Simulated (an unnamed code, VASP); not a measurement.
# Timings for ScS: PBE, B3LYP and more

The system is a crystal of composition ScS. A relaxation of cell and atoms at the B3LYP level (2 atoms, 5×5×5 k mesh) needed 28 s in the unnamed code, on 2 threads of an Arm Neoverse V2.

Starting cell: 2 atoms, space group Fm-3m, edges of 3.653 Å, angles of 60°, 17.23 Å³ per atom. Relaxations of cell and atoms, computed with the unnamed code. Settings: no spin polarisation.

| Method | Basis | k mesh | Relaxed volume (Å³/atom) | Gap (eV) | Wall time | Hardware | Notes |
| --- | --- | --- | --- | --- | --- | --- | --- |
| PBE | PAW, 420 eV | 9×9×9 | 17.75 | none | 2.0 s | 2 threads, Arm Neoverse V2 |  |
| r²SCAN | PAW, 500 eV | 9×9×9 | 17.66 | none | 5.9 s | 2 threads, Arm Neoverse V1 |  |
| HF | PAW, 420 eV | 5×5×5 | 18.70 | none | 56 s | 2 threads, Arm Neoverse V1 | also fields on a grid |
| B3LYP | PAW, 420 eV | 5×5×5 | 18.15 | none | 28 s | 2 threads, Arm Neoverse V2 | also fields on a grid |
| PBE0 | PAW, 420 eV | 5×5×5 | 17.40 | none | 33 s | 2 threads, Arm Neoverse V1 |  |
| PBEsol0 | PAW, 420 eV | 5×5×5 | 16.95 | none | 35 s | 2 threads, Arm Neoverse V1 | also fields on a grid |

No ratio to PBE is drawn for the higher levels, since the runs differ in hardware or settings.

The cell is the same as at the start above. Single points, computed with VASP 6.6.1. Settings: no spin polarisation.

| Method | Basis | k mesh | Gap (eV) | Pressure (GPa) | Hardware | Notes |
| --- | --- | --- | --- | --- | --- | --- |
| PBE | PAW (S, Sc_sv), 520 eV | 5×5×5 | none | 3.5 | 1 MPI rank, Intel Xeon Platinum 8259CL (Cascade Lake) | also fields on a grid |
| r²SCAN | PAW (S, Sc_sv), 550 eV | 6×6×6 | none | 3.4 | 1 MPI rank, Intel Xeon Platinum 8559C (Emerald Rapids) |  |
| HSE06 | PAW (S, Sc_sv), 520 eV | 5×5×5 | none | 1.6 | 1 MPI rank, Intel Xeon Platinum 8559C (Emerald Rapids) | PRECFOCK = Fast; also bands on a path |

The B3LYP run was launched with `dft run input.yaml --threads 2 --pin off --max-ram 5632MiB --backend cpu --events-out ev --progress --plain --runs-dir out`.

Times are wall-clock times, each measured once on a shared host, where other jobs can slow it. The unnamed code was a development build of December 2026, and later builds may differ in speed. The results hold for the settings shown, and need not be converged.
